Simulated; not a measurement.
# Mo18CHS35 at 4 levels of theory: results, times and hardware

The system is a supercell of composition Mo18CHS35. A run at the HSE06 level (55 atoms, 1×1×1 shifted k mesh) needed 63 s, on one NVIDIA H100 GPU and 2 threads of an AMD EPYC 7R13 (Zen 3), building on an earlier run. Every run below took under five minutes.

Cell: 55 atoms, edges of 9.367, 9.367 and 12.083 Å, angles of 90°, 90° and 120°, 16.69 Å³ per atom. Single points with forces, computed with an electronic-structure code. Settings: a 1×1×1 shifted k mesh; spin-polarised; total moment held. Each run used one NVIDIA H100 GPU and 2 threads of an AMD EPYC 7R13 (Zen 3).

| Method | Basis | Gap (eV) | Largest force (eV/Å) | Net moment (μB) | Wall time | Notes |
| --- | --- | --- | --- | --- | --- | --- |
| LDA | PAW (an earlier set), 420 eV | 0.05 | 0.647 | 1.00 | 6.3 s |  |
| PBE | PAW (an earlier set), 550 eV | 0.08 | 0.022 | 1.00 | 3.1 s |  |
| r²SCAN | PAW (an earlier set), 500 eV | 0.13 | 0.226 | 1.00 | 15 s |  |
| HSE06 | PAW (an earlier set), 420 eV | – | 0.597 | – | 63 s | started from an earlier run; also populations, field gradients and analysis of states |

No ratio to PBE is drawn for r²SCAN or HSE06, since the runs differ in settings. At one k point in this cell, the results of HSE06 may be off.

Each time is the wall time of a single run on a host shared with other jobs, which makes it rough. Other jobs may have used the GPU too. The times of the program are those of a development build of December 2026. With spin, its times can include a search for a lower state. Gaps lie between the cell's highest filled and lowest empty level on the k mesh. The 1×1×1 mesh is coarse, and a denser one would cost more. The results hold for the settings shown, and need not be converged.
